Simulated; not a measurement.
The cost of calculations on Ta4Se8

The system is a slab of composition Ta4Se8. A relaxation of the atoms and part of the cell at the r²SCAN-D3(BJ) level (12 atoms, 12×12×1 k mesh) finished in 5.8 min, on 8 threads of an AMD EPYC 7R43 (Zen 3). Every run below took under ten minutes.

Starting cell: 12 atoms, edges of 3.427, 3.427 and 64.874 Å, angles of 90°, 90° and 120°. Relaxations of the atoms and part of the cell, run with an electronic-structure code. Settings: a 12×12×1 k mesh; no spin polarisation. Each one ran with 8 threads of an AMD EPYC 7R43 (Zen 3).

Method         Basis                         Gap (eV)  Wall time
LDA            PAW (an earlier set), 420 eV  none      2.4 min
PBEsol         PAW (an earlier set), 420 eV  none      3.1 min
r²SCAN-D3(BJ)  PAW (an earlier set), 500 eV  none      5.8 min

No ratio to LDA is drawn for r²SCAN-D3(BJ), since the runs differ in settings.

The r²SCAN-D3(BJ) run was launched with:
    dft run input.yaml --threads 8 --pin off --max-ram 30720MiB --backend cpu --events-out ev --progress --plain --runs-dir out

Each time is the wall time of a single run on a shared host, where other jobs can slow it. The program was a development build of December 2026, and later builds may differ in speed. Results belong to these settings; their convergence is not shown here.
